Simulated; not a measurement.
C3H11PSSi at 3 levels of theory: results, times and hardware

C3H11PSSi (SMILES CC[SiH](P)SC) has 17 atoms, and is taken here as neutral and with spin multiplicity 1. A run at the CCSD(T)/def2-SVP level (151 basis functions) finished in 27 s, on 4 threads of an Arm Neoverse V1.

Neighbour distances include: Si–S 2.15 Å, Si–P 2.27 Å, C–S 1.82 Å, Si–C 1.89 Å. Single points, computed with an electronic-structure code. Hardware for each run: 4 threads of an Arm Neoverse V1.

Method   Basis                       Energy (hartree)  Correlation energy (hartree)  Wall time  Notes
MP2      def2-TZVPP (373 functions)  −1148.32038       −0.99322                      14 s       18 frozen orbitals
CCSD(T)  def2-SVP (151 functions)    −1147.74376       −0.90732                      27 s       18 frozen orbitals

No cost ratio is given, since the runs differ in settings.

Another geometry was used too. Neighbour distances include: Si–S 2.16 Å, Si–P 2.25 Å, C–S 1.82 Å, Si–C 1.91 Å. Single point, computed with an electronic-structure code. Settings: def2-SVP (151 functions); no search from other starts. r²SCAN-D4 took 2.2 s on 4 threads of an Arm Neoverse V1. Result: energy −1149.44740 hartree.

The CCSD(T)/def2-SVP run was launched with:
    dft run input.yaml --threads 4 --pin off --max-ram 7830MiB --events-out events.jsonl --progress --plain --runs-dir runs

Times are wall-clock times, each measured once on a host shared with other jobs, which makes it rough. The times of the program are those of a development build of December 2026. Unless noted, its times include a search for a lower state from other starts. The results hold for the settings shown, and need not be converged.
